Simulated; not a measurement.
What PBE and RPA@PBE cost for C21H15N3

C21H15N3 has 39 atoms, and is taken here as neutral and with spin multiplicity 1. A run at the RPA@PBE/def2-SVP level (411 basis functions) took 13 s, on one NVIDIA H100 GPU and 2 threads of an AMD EPYC 7R13 (Zen 3), building on an earlier run. Every run below took under five minutes.

Neighbour distances: C–N 1.18 to 1.47 Å, C–C 1.40 to 1.54 Å, C–H 1.10 Å. Single points, computed with an electronic-structure code. Settings: no search from other starts. Each one ran with one NVIDIA H100 GPU and 2 threads of an AMD EPYC 7R13 (Zen 3).

Method      Basis                         Energy (hartree)  Correlation energy (hartree)  HOMO–LUMO gap (eV)  Dipole (D)  Wall time  Notes
PBE-D4      def2-TZVP (834 functions)     −972.64839        –                             4.18                –           8.0 s      density fitting; started from an earlier run
r²SCAN-D4   def2-TZVP (834 functions)     −973.27620        –                             4.50                –           11 s       density fitting; started from an earlier run
B3LYP-D4    def2-TZVP (834 functions)     −973.90295        –                             5.63                –           11 s       density fitting; started from an earlier run
HSE06       ANO-RCC-VTZP (930 functions)  −973.02948        –                             –                   6.75        82 s       density fitting; also forces
r²SCAN0-D4  def2-TZVP (834 functions)     −973.14568        –                             6.22                –           14 s       density fitting; started from an earlier run
MP2         def2-SVP (411 functions)      −969.74140        −3.21452                      –                   –           7.5 s      24 frozen orbitals; started from an earlier run
RPA@PBE     def2-SVP (411 functions)      −971.26865        −4.91728                      –                   –           13 s       24 frozen orbitals; started from an earlier run

No ratio to PBE-D4/def2-TZVP is drawn for the higher levels, because of different settings or a start from an earlier run.

The RPA@PBE/def2-SVP run was launched with:
    dft run in.yaml --threads 2 --pin off --events-out ev --progress --plain --max-ram 32768MiB --backend cuda --devices 0, --max-vram 18GiB

Times are wall-clock times, each measured once on a shared host, where other jobs can slow it. Other jobs may have used the GPU too. The program was a development build of December 2026, and later builds may differ in speed. Results belong to these settings; their convergence is not shown here.
